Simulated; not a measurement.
# SrAl15O24 at 3 levels of theory: results, times and hardware

The system is a supercell of composition SrAl15O24 with a charge of −1 per cell. A run at the HSE06 level (40 atoms, 1×1×1 shifted k mesh) took 11 s, on 8 threads of an Intel Xeon Platinum 8488C (Sapphire Rapids), building on an earlier run. Every run below took under a minute.

Cell: 40 atoms, edges of 5.181, 10.361 and 10.361 Å, angles of 55.3°, 8.76 Å³ per atom. Single points with forces, computed with an electronic-structure code. Settings: a 1×1×1 shifted k mesh; no spin polarisation. Each one ran with 8 threads of an Intel Xeon Platinum 8488C (Sapphire Rapids).
- PBE (plane waves to 550 eV with PAW (an earlier set)): 1.9 s; gap 6.14 eV, largest force 0.033 eV/Å
- r²SCAN (plane waves to 500 eV with PAW (an earlier set)): 3.0 s; gap 7.01 eV, largest force 0.177 eV/Å
- HSE06 (plane waves to 420 eV with PAW (an earlier set); started from an earlier run; also populations and analysis of states): 11 s; gap 8.10 eV, largest force 0.200 eV/Å

No ratio to PBE is drawn for r²SCAN or HSE06, since the runs differ in settings.

The HSE06 run was launched with `dft run input.yaml --threads 8 --pin off --max-ram 18841MiB --backend cpu --events-out ev --progress --plain --runs-dir out`.

Times are wall-clock times, each measured once on a shared host, where other jobs can slow it. The program was a development build of December 2026, and later builds may differ in speed. Gaps lie between the cell's highest filled and lowest empty level on the k mesh. The 1×1×1 mesh is coarse, and a denser one would cost more. The results hold for the settings shown, and need not be converged.
